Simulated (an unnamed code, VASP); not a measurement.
# SrFe2O4 at 2 levels of theory: results, times and hardware

The system is a crystal of composition SrFe2O4. A run at the r²SCAN level (14 atoms, 6×6×4 k mesh) needed 2.7 min in the unnamed code, on 1 thread of an Intel Xeon 6975P-C (Granite Rapids).

Starting cell: 14 atoms, space group P6_322, edges of 5.200, 5.200 and 8.600 Å, angles of 90°, 90° and 120°, 14.38 Å³ per atom. Relaxation of cell and atoms, computed with VASP 6.6.1. Further output: populations. Settings: plane waves to 600 eV with PAW (Fe, O, Sr_sv); a 3×3×2 k mesh; spin-polarised; PBE. Result: relaxed volume 15.68 Å³/atom, no gap, net moment 18.27 μB.

Another cell: 14 atoms, space group P6_322, edges of 5.427, 5.427 and 8.624 Å, angles of 90°, 90° and 120°, 15.71 Å³ per atom. Single point with forces, stress and populations, computed with the unnamed code. Settings: plane waves to 500 eV with PAW; a 6×6×4 k mesh; spin-polarised. r²SCAN took 2.7 min on 1 thread of an Intel Xeon 6975P-C (Granite Rapids). Result: gap 0.74 eV, pressure −1.8 GPa, net moment 20.00 μB.

The r²SCAN run was launched with `dft run input.yaml --threads 1 --pin off --max-ram 2560MiB --backend cpu --events-out ev --progress --plain --runs-dir out`.

Each time is the wall time of a single run on a shared host, where other jobs can slow it. The unnamed code was a development build of December 2026, and later builds may differ in speed. With spin, its times can include a search for a lower state. Gaps are read on the k mesh, which can miss the band edges. The 3×3×2 mesh is coarse, and a denser one would cost more. Some runs may not have reached the lowest state. The results hold for the settings shown, and need not be converged.
